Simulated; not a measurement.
# How long does HSE06 take for Si62Bi?

The system is a supercell of composition Si62Bi with a charge of −2 per cell. A run at the HSE06 level (63 atoms, 1×1×1 shifted k mesh) finished in 1.8 min, on one NVIDIA H100 GPU and 2 threads of an AMD EPYC 7R13 (Zen 3).

Cell: 63 atoms, edges of 10.866 Å, angles of 90°, 20.36 Å³ per atom. Single points with forces, populations and analysis of states, run with an electronic-structure code. Settings: a 1×1×1 shifted k mesh; spin-polarised; symmetry off. Each run used one NVIDIA H100 GPU and 2 threads of an AMD EPYC 7R13 (Zen 3).
- r²SCAN (plane waves to 500 eV with PAW): 24 s; gap 0.07 eV, largest force 0.180 eV/Å, net moment 1.00 μB
- HSE06 (plane waves to 420 eV with PAW): 1.8 min; largest force 0.144 eV/Å

No cost ratio is given, since the runs differ in settings. At one k point in this cell, the results of HSE06 may be off.

The HSE06 run was launched with `dft run in.yaml --threads 2 --pin off --max-ram 20900MiB --runs-dir r --events-out ev --progress --plain --backend cuda --devices 0, --max-vram 18GiB`.

Each time is the wall time of a single run on a shared host, where other jobs can slow it. Other jobs may have used the GPU too. The times of the program are those of a development build of December 2026. With spin, its times can include a search for a lower state. Gaps lie between the cell's highest filled and lowest empty level on the k mesh. Some runs may not have reached the lowest state. Results belong to these settings; their convergence is not shown here.
